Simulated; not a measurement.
# Timings for Hf31RuO64: PBE, HSE06 and more

The system is a supercell of composition Hf31RuO64. A run at the HSE06 level (96 atoms, 1×1×1 k mesh) took 22 s, on one NVIDIA H100 GPU and 4 threads of an AMD EPYC 7R13 (Zen 3), building on an earlier run. Every run below took under a minute.

Cell: 96 atoms, edges of 10.323, 10.425 and 10.705 Å, angles of 90°, 99.7° and 90°, 11.83 Å³ per atom. Single points with forces, run with an electronic-structure code. Settings: a 1×1×1 k mesh; no spin polarisation. Hardware for each run: one NVIDIA H100 GPU and 4 threads of an AMD EPYC 7R13 (Zen 3).

| Method | Basis | Gap (eV) | Largest force (eV/Å) | Wall time | Notes |
| --- | --- | --- | --- | --- | --- |
| PBE | PAW (an earlier set), 420 eV | 0.74 | 0.010 | 3.9 s | started from an earlier run |
| r²SCAN | PAW (an earlier set), 500 eV | 1.07 | 0.107 | 3.1 s |  |
| HSE06 | PAW (an earlier set), 420 eV | 2.63 | 0.301 | 22 s | started from an earlier run; also populations and analysis of states |

No ratio to PBE is drawn for r²SCAN or HSE06, since the runs differ in settings. From PBE to HSE06 the gap goes from 0.74 to 2.63 eV.

Times are wall-clock times, each measured once on a shared host, where other jobs can slow it. Other jobs may have used the GPU too. The program was a development build of December 2026, and later builds may differ in speed. Gaps lie between the cell's highest filled and lowest empty level on the k mesh. The results hold for the settings shown, and need not be converged.
